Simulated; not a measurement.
# What HF and r²SCAN cost for AlBSiH4O

AlBSiH4O has 8 atoms, and is taken here as neutral and with spin multiplicity 1. A run at the r²SCAN-D4/def2-SVP level (84 basis functions) needed 1.5 s, on 2 threads of an Arm Neoverse V1.

Neighbour distances include: Al–Si 2.44 Å, Al–O 1.66 Å, B–Si 1.94 Å, Al–B 2.29 Å. Single points, computed with an electronic-structure code. Each run used 2 threads of an Arm Neoverse V1.

| Method | Basis | Energy (hartree) | Wall time | Notes |
| --- | --- | --- | --- | --- |
| r²SCAN-D4 | def2-SVP (84 functions) | −634.00486 | 1.5 s | no search from other starts |
| HF | STO-3G (32 functions) | −625.06597 | 0.12 s |  |

No cost ratio is given, since the runs differ in settings.

The r²SCAN-D4/def2-SVP run was launched with `dft run input.yaml --threads 2 --pin off --max-ram 4350MiB --events-out events.jsonl --progress --plain --runs-dir runs`.

Each time is the wall time of a single run on a host shared with other jobs, which makes it rough. The program was a development build of December 2026, and later builds may differ in speed. Unless noted, its times include a search for a lower state from other starts. Results belong to these settings; their convergence is not shown here.
